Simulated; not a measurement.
# Timings for C2H3GeNa: HF and r²SCAN

C2H3GeNa (SMILES C=[CH][Ge][Na]) has 7 atoms, and is taken here as neutral and with spin multiplicity 3, which need not be its ground state. A run at the r²SCAN-D4/def2-SVP level (90 basis functions) finished in 4.5 s, on 2 threads of an Arm Neoverse V1. Every run below took under ten seconds.

Neighbour distances: Na–Ge 2.77 Å, Ge–C 1.93 Å, C–C 1.35 Å, C–H 1.08 to 1.10 Å. Single points, run with an electronic-structure code. Settings: unrestricted. Hardware for each run: 2 threads of an Arm Neoverse V1.

| Method | Basis | Energy (hartree) | Wall time | Notes |
| --- | --- | --- | --- | --- |
| r²SCAN-D4 | def2-SVP (90 functions) | −2316.78372 | 4.5 s | no search from other starts |
| HF | STO-3G (40 functions) | −2288.04778 | 0.30 s |  |

No ratio is drawn from the two times, since the runs differ in settings. ⟨S²⟩ of the unrestricted determinant reaches 2.31, against 2.00 for a pure spin state.

The r²SCAN-D4/def2-SVP run was launched with `dft run input.yaml --threads 2 --pin off --max-ram 4350MiB --events-out events.jsonl --progress --plain --runs-dir runs`.

Times are wall-clock times, each measured once on a shared host, where other jobs can slow it. The times of the program are those of a development build of December 2026. Unless noted, its times include a search for a lower state from other starts. The results hold for the settings shown, and need not be converged.
